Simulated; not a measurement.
# Timings for Ga36N35F: PBE, HSE06 and more

The system is a supercell of composition Ga36N35F with a charge of +1 per cell. A run at the HSE06 level (72 atoms, 1×1×1 shifted k mesh) took 69 s, on one NVIDIA H100 GPU and 4 threads of an AMD EPYC 7R13 (Zen 3), building on an earlier run. Every run below took under five minutes.

Cell: 72 atoms, edges of 9.656, 9.656 and 10.487 Å, angles of 90°, 90° and 120°, 11.76 Å³ per atom. Single points with forces, computed with an electronic-structure code. Settings: spin-polarised; total moment held. Each run used one NVIDIA H100 GPU and 4 threads of an AMD EPYC 7R13 (Zen 3).
- PBE (plane waves to 420 eV with PAW (an earlier set); 2×2×2 shifted mesh; started from an earlier run; also populations, field gradients and analysis of states): 24 s; gap 0.14 eV, largest force 0.159 eV/Å, net moment 1.00 μB
- r²SCAN (plane waves to 500 eV with PAW (an earlier set); 2×2×2 shifted mesh): 12 s; gap 0.46 eV, largest force 0.247 eV/Å, net moment 1.00 μB
- HSE06 (plane waves to 420 eV with PAW (an earlier set); 1×1×1 shifted mesh; started from an earlier run; also populations, field gradients and analysis of states): 69 s; gap 1.40 eV, largest force 0.264 eV/Å, net moment 1.00 μB

No ratio to PBE is drawn for r²SCAN or HSE06, since the runs differ in settings.

Times are wall-clock times, each measured once on a host shared with other jobs, which makes it rough. Other jobs may have used the GPU too. The program was a development build of December 2026, and later builds may differ in speed. With spin, its times can include a search for a lower state. Gaps lie between the cell's highest filled and lowest empty level on the k mesh. The 1×1×1 mesh is coarse, and a denser one would cost more. Results belong to these settings; their convergence is not shown here.
